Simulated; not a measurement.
# C2HKO: results and run times by method

C2HKO (SMILES OC#[C][K]) has 5 atoms, and is taken here as neutral and with spin multiplicity 1. A run at the CCSD(T)/def2-TZVPP level (140 basis functions) took 28 s, on 2 threads of an Intel Xeon at 2.5 GHz (Skylake/Cascade Lake). Every run below took under a minute.

Neighbour distances: K–C 2.56 Å, C–O 1.33 Å, C–C 1.23 Å, O–H 0.97 Å. Single points, computed with an electronic-structure code. Each one ran with 2 threads of an Intel Xeon at 2.5 GHz (Skylake/Cascade Lake).

| Method | Basis | Energy (hartree) | Correlation energy (hartree) | HOMO–LUMO gap (eV) | Dipole (D) | Wall time | Notes |
| --- | --- | --- | --- | --- | --- | --- | --- |
| PBE0 | def2-TZVPD (159 functions) | −751.58473 | – | 3.48 | 8.63 | 7.5 s | also forces |
| CCSD(T) | def2-TZVPP (140 functions) | −751.05302 | −0.74834 | – | – | 28 s | 8 frozen orbitals |

No ratio is drawn from the two times, since the runs differ in settings.

Another geometry was used too. Neighbour distances: K–C 2.47 Å, C–O 1.35 Å, C–C 1.21 Å, O–H 0.96 Å. Single point, computed with an electronic-structure code. Settings: def2-SVP (71 functions); no search from other starts. r²SCAN-D4 took 2.2 s on 2 threads of an Intel Xeon at 2.5 GHz (Skylake/Cascade Lake). Result: energy −751.54780 hartree.

The CCSD(T)/def2-TZVPP run was launched with `dft run input.yaml --threads 2 --pin off --max-ram 4350MiB --events-out events.jsonl --progress --plain --runs-dir runs`.

Each time is the wall time of a single run on a shared host, where other jobs can slow it. The times of the program are those of a development build of December 2026. Unless noted, its times include a search for a lower state from other starts. Results belong to these settings; their convergence is not shown here.
